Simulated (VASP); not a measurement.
# How long does HSE06 take for PdCd2?

The system is a crystal of composition PdCd2. A run at the HSE06 level (6 atoms, 2×2×3 k mesh) finished in 7.0 min in VASP, with 4 MPI ranks on an Intel Xeon 6975P-C (Granite Rapids).

Cell: 6 atoms, space group Pnnm, edges of 5.663, 5.732 and 3.961 Å, angles of 90°, 21.43 Å³ per atom. Single point with forces, stress and populations, run with VASP 6.6.1. Settings: plane waves to 400 eV with PAW (Cd, Pd); a 2×2×3 k mesh; spin-polarised. HSE06 took 7.0 min with 4 MPI ranks on an Intel Xeon 6975P-C (Granite Rapids). Result: no gap, pressure 15.0 GPa, largest force 0.485 eV/Å.

The time of HSE06 includes a first step with PBE, which took 9.3 s.

Another cell: 6 atoms, space group Pnnm, edges of 5.638, 5.707 and 3.943 Å, angles of 90°, 21.15 Å³ per atom. Single point with forces and stress, run with VASP 6.6.1. Settings: plane waves to 550 eV with PAW (Cd, Pd); a 6×6×9 k mesh; no spin polarisation. r²SCAN took 18 min with 1 MPI rank on an AMD EPYC (Zen 5). Result: no gap, pressure 15.5 GPa, largest force 0.594 eV/Å.

The forces show that the atoms are well away from equilibrium. The time of r²SCAN includes a first step with PBE, which took 4.2 min.

Each step of the HSE06 run was launched with `mpirun -np 4 vasp_std > vasp.out`.

Times are wall-clock times, each measured once on a host shared with other jobs, which makes it rough. The 2×2×3 mesh is coarse, and a denser one would cost more. Results belong to these settings; their convergence is not shown here.
